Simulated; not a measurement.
# C4H5NOS2 at 3 levels of theory: results, times and hardware

C4H5NOS2 (SMILES CSc1ncc(O)s1) has 13 atoms, and is taken here as neutral and with spin multiplicity 1. A run at the CCSD(T)/def2-SVP level (145 basis functions) finished in 37 s, on 4 threads of an Arm Neoverse V1.

Neighbour distances include: C–S 1.76 to 1.82 Å, C–O 1.35 Å, C–N 1.31 to 1.38 Å, C–C 1.38 Å. Single points, run with an electronic-structure code. Each one ran with 4 threads of an Arm Neoverse V1.
- MP2 (def2-TZVPP, 340 functions; 16 frozen orbitals): 14 s; energy −1080.28319 hartree, correlation energy −1.43286 hartree
- CCSD(T) (def2-SVP, 145 functions; 16 frozen orbitals): 37 s; energy −1079.47984 hartree, correlation energy −1.23943 hartree

No ratio is drawn from the two times, since the runs differ in settings.

Another geometry was used too. Neighbour distances include: C–S 1.73 to 1.82 Å, C–O 1.35 Å, C–N 1.28 to 1.36 Å, C–C 1.36 Å. Single point, computed with an electronic-structure code. Settings: def2-SVP (145 functions); no search from other starts. r²SCAN-D4 took 2.4 s on 4 threads of an Arm Neoverse V1. Result: energy −1081.10735 hartree.

The CCSD(T)/def2-SVP run was launched with `dft run input.yaml --threads 4 --pin off --max-ram 7830MiB --events-out events.jsonl --progress --plain --runs-dir runs`.

Times are wall-clock times, each measured once on a host shared with other jobs, which makes it rough. The program was a development build of December 2026, and later builds may differ in speed. Unless noted, its times include a search for a lower state from other starts. The results hold for the settings shown, and need not be converged.
